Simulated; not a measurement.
# C5H5NO2S at 3 levels of theory: results, times and hardware

C5H5NO2S (SMILES N=C1CC(=O)C(O)=CS1) has 14 atoms, and is taken here as neutral and with spin multiplicity 1. A run at the CCSD(T)/def2-SVP level (155 basis functions) finished in 89 s, on 2 threads of an Intel Xeon at 2.7 GHz. Every run below took under five minutes.

Neighbour distances include: C–S 1.75 to 1.80 Å, C–O 1.23 to 1.34 Å, C–N 1.27 Å, C–C 1.36 to 1.51 Å. Single points, run with an electronic-structure code. Hardware for each run: 2 threads of an Intel Xeon at 2.7 GHz.

| Method | Basis | Energy (hartree) | Correlation energy (hartree) | Wall time | Notes |
| --- | --- | --- | --- | --- | --- |
| MP2 | def2-TZVPP (360 functions) | −795.71075 | −1.62358 | 26 s | 13 frozen orbitals |
| CCSD(T) | def2-SVP (155 functions) | −794.89087 | −1.40809 | 89 s | 13 frozen orbitals |

No ratio is drawn from the two times, since the runs differ in settings.

Another geometry was used too. Neighbour distances include: C–S 1.73 to 1.77 Å, C–O 1.22 to 1.36 Å, C–N 1.25 Å, C–C 1.35 to 1.51 Å. Single point, run with an electronic-structure code. Settings: def2-SVP (155 functions); no search from other starts. r²SCAN-D4 took 3.3 s on 2 threads of an Intel Xeon at 2.7 GHz. Result: energy −796.24717 hartree, HOMO–LUMO gap 2.67 eV.

The CCSD(T)/def2-SVP run was launched with `dft run input.yaml --threads 2 --pin off --max-ram 5220MiB --events-out events.jsonl --progress --plain --runs-dir runs`.

Times are wall-clock times, each measured once on a host shared with other jobs, which makes it rough. The program was a development build of December 2026, and later builds may differ in speed. Unless noted, its times include a search for a lower state from other starts. The results hold for the settings shown, and need not be converged.
